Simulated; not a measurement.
ZrNH3: results and run times by method

ZrNH3 has 5 atoms, and is taken here with a charge of +1 and with spin multiplicity 6, which need not be its ground state. A run at the CCSDT(Q)/def2-SVP level (60 basis functions) took 34 s, on one NVIDIA H100 GPU and 2 threads of an AMD EPYC 7R13 (Zen 3). Every run below took under five minutes.

Neighbour distances: Zr–N 2.45 Å, N–H 1.02 Å. Single points, run with an electronic-structure code. Settings: def2-SVP (60 functions); unrestricted; core potential.

Method    Energy (hartree)  Correlation energy (hartree)  Wall time  Hardware                                            Notes
PBE       −102.90363        –                             24 s       1 thread, AMD EPYC 7R13 (Zen 3)
r²SCAN    −102.96656        –                             58 s       1 thread, AMD EPYC 7R13 (Zen 3)
HF        −102.20091        –                             6.0 s      1 thread, AMD EPYC 7R13 (Zen 3)
B3LYP     −102.98061        –                             7.0 s      1 thread, AMD EPYC 7R13 (Zen 3)
PBE0      −102.89512        –                             14 s       1 thread, AMD EPYC 7R13 (Zen 3)
ωB97M-V   −102.83952        –                             65 s       1 thread, AMD EPYC 7R13 (Zen 3)
B2PLYP    −102.74103        –                             28 s       1 thread, AMD EPYC 7R13 (Zen 3)                     5 frozen orbitals
RPA@PBE   −102.53353        −0.34948                      34 s       1 thread, AMD EPYC 7R13 (Zen 3)                     5 frozen orbitals
CCSD(T)   −102.40199        −0.20109                      55 s       1 thread, AMD EPYC 7R13 (Zen 3)                     5 frozen orbitals
CCSDT(Q)  −102.40276        −0.20185                      34 s       1 × NVIDIA H100 + 2 threads, AMD EPYC 7R13 (Zen 3)  5 frozen orbitals

No ratio to PBE is drawn for the higher levels, because of different hardware or searches for a lower state. CCSDT(Q) lies 0.77 millihartree below CCSD(T).

The CCSDT(Q) run was launched with:
    dft run in.yaml --threads 2 --pin off --events-out ev --progress --plain --max-ram 24576MiB --backend cuda --devices 0, --max-vram 18GiB

Each time is the wall time of a single run on a host shared with other jobs, which makes it rough. Other jobs may have used the GPU too. The program was a development build of December 2026, and later builds may differ in speed. Unless noted, its times include a search for a lower state from other starts. Results belong to these settings; their convergence is not shown here.
